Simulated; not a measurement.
# Timings for GeSiClF: HF and r²SCAN

GeSiClF has 4 atoms, and is taken here as neutral and with spin multiplicity 1. A run at the r²SCAN-D4/def2-SVP level (82 basis functions) needed 1.1 s, on 2 threads of an Arm Neoverse V2. Every run below took under ten seconds.

Neighbour distances: Ge–Cl 2.51 Å, Ge–Si 2.48 Å, Ge–F 1.87 Å, Si–Cl 2.32 Å. Single points, run with an electronic-structure code. Each one ran with 2 threads of an Arm Neoverse V2.
- r²SCAN-D4 (def2-SVP, 82 functions; no search from other starts): 1.1 s; energy −2925.87263 hartree
- HF (STO-3G, 41 functions): 0.16 s; energy −2889.93203 hartree

No cost ratio is given, since the runs differ in settings.

The r²SCAN-D4/def2-SVP run was launched with `dft run input.yaml --threads 2 --pin off --max-ram 4350MiB --events-out events.jsonl --progress --plain --runs-dir runs`.

Times are wall-clock times, each measured once on a shared host, where other jobs can slow it. The program was a development build of December 2026, and later builds may differ in speed. Unless noted, its times include a search for a lower state from other starts. Results belong to these settings; their convergence is not shown here.
